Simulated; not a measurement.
# How long does HSE06 take for Ba8AgSn8O24?

The system is a supercell of composition Ba8AgSn8O24 with a charge of +1 per cell. A run at the HSE06 level (41 atoms, 1×1×1 shifted k mesh) finished in 3.0 min, on 7 threads of an Arm Neoverse V2.

Cell: 41 atoms, edges of 8.244 Å, angles of 90°, 13.67 Å³ per atom. Single points with forces, populations and analysis of states, run with an electronic-structure code. Settings: a 1×1×1 shifted k mesh; no spin polarisation; symmetry off. Each run used 7 threads of an Arm Neoverse V2.
- r²SCAN (plane waves to 500 eV with PAW): 46 s; gap 2.08 eV, largest force 0.212 eV/Å
- HSE06 (plane waves to 420 eV with PAW): 3.0 min; gap 3.08 eV, largest force 0.169 eV/Å

No cost ratio is given, since the runs differ in settings.

The HSE06 run was launched with `dft run in.yaml --threads 7 --pin off --max-ram 13300MiB --runs-dir r --events-out ev --progress --plain`.

Times are wall-clock times, each measured once on a shared host, where other jobs can slow it. The program was a development build of December 2026, and later builds may differ in speed. Gaps lie between the cell's highest filled and lowest empty level on the k mesh. The 1×1×1 mesh is coarse, and a denser one would cost more. The results hold for the settings shown, and need not be converged.
